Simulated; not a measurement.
# SnHOBr3: results and run times by method

SnHOBr3 (SMILES [OH][Sn]([Br])([Br])[Br]) has 6 atoms, and is taken here as neutral and with spin multiplicity 3, which need not be its ground state. A run at the PBE0/def2-SVPD level (186 basis functions) took 2.7 min, on 2 threads of an Intel Xeon Platinum 8259CL (Cascade Lake). Every run below took under five minutes.

Neighbour distances: Sn–Br 2.45 to 2.47 Å, Sn–O 1.96 Å, O–H 0.97 Å. Single point, run with an electronic-structure code. Settings: def2-SVPD (186 functions); unrestricted; core potential. PBE0 took 2.7 min on 2 threads of an Intel Xeon Platinum 8259CL (Cascade Lake). Result: energy −8010.65399 hartree.

Another geometry was used too. Neighbour distances: Sn–Br 2.50 to 2.53 Å, Sn–O 1.98 Å, O–H 0.96 Å. Single point, computed with an electronic-structure code. Settings: def2-SVP (141 functions); unrestricted; no search from other starts; core potential. r²SCAN-D4 took 15 s on 2 threads of an Intel Xeon Platinum 8259CL (Cascade Lake). Result: energy −8011.65065 hartree.

The PBE0/def2-SVPD run was launched with `dft run input.yaml --threads 2 --pin off --max-ram 6090MiB --events-out events.jsonl --progress --plain --runs-dir runs`.

Each time is the wall time of a single run on a shared host, where other jobs can slow it. The times of the program are those of a development build of December 2026. Unless noted, its times include a search for a lower state from other starts. The results hold for the settings shown, and need not be converged.
